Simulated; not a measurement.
What r²SCAN and CCSD(T) cost for CH4NSn

CH4NSn (SMILES C=[N][SnH2-]) has 7 atoms, and is taken here with a charge of −1 and with spin multiplicity 1. A run at the CCSD(T)/def2-SVPD level (104 basis functions) needed 9.9 s, on 2 threads of an Arm Neoverse V2. Every run below took under a minute.

Neighbour distances: Sn–N 2.19 Å, C–N 1.26 Å, Sn–H 1.80 to 1.82 Å, C–H 1.12 Å. Single points, run with an electronic-structure code. Settings: core potential. Each run used 2 threads of an Arm Neoverse V2.

Method   Basis                        Energy (hartree)  Correlation energy (hartree)  HOMO–LUMO gap (eV)  Wall time  Notes
PBE0     def2-TZVPD (166 functions)   −309.48451        –                             4.60                3.3 s      also forces
MP2      def2-TZVPPD (198 functions)  −308.71879        −0.71454                      –                   3.9 s      6 frozen orbitals
CCSD(T)  def2-SVPD (104 functions)    −308.39247        −0.50310                      –                   9.9 s      6 frozen orbitals

No ratio to PBE0/def2-TZVPD is drawn for MP2/def2-TZVPPD or CCSD(T)/def2-SVPD, since the runs differ in settings.

Another geometry was used too. Neighbour distances: Sn–N 2.21 Å, C–N 1.23 Å, Sn–H 1.90 to 1.95 Å, C–H 1.10 to 1.11 Å. Single point, computed with an electronic-structure code. Settings: def2-SVPD (104 functions); no search from other starts; core potential. r²SCAN-D4 took 1.9 s on 2 threads of an Arm Neoverse V2. Result: energy −309.50117 hartree, HOMO–LUMO gap 3.58 eV.

The CCSD(T)/def2-SVPD run was launched with:
    dft run input.yaml --threads 2 --pin off --max-ram 4350MiB --events-out events.jsonl --progress --plain --runs-dir runs

Times are wall-clock times, each measured once on a host shared with other jobs, which makes it rough. The program was a development build of December 2026, and later builds may differ in speed. Unless noted, its times include a search for a lower state from other starts. The results hold for the settings shown, and need not be converged.
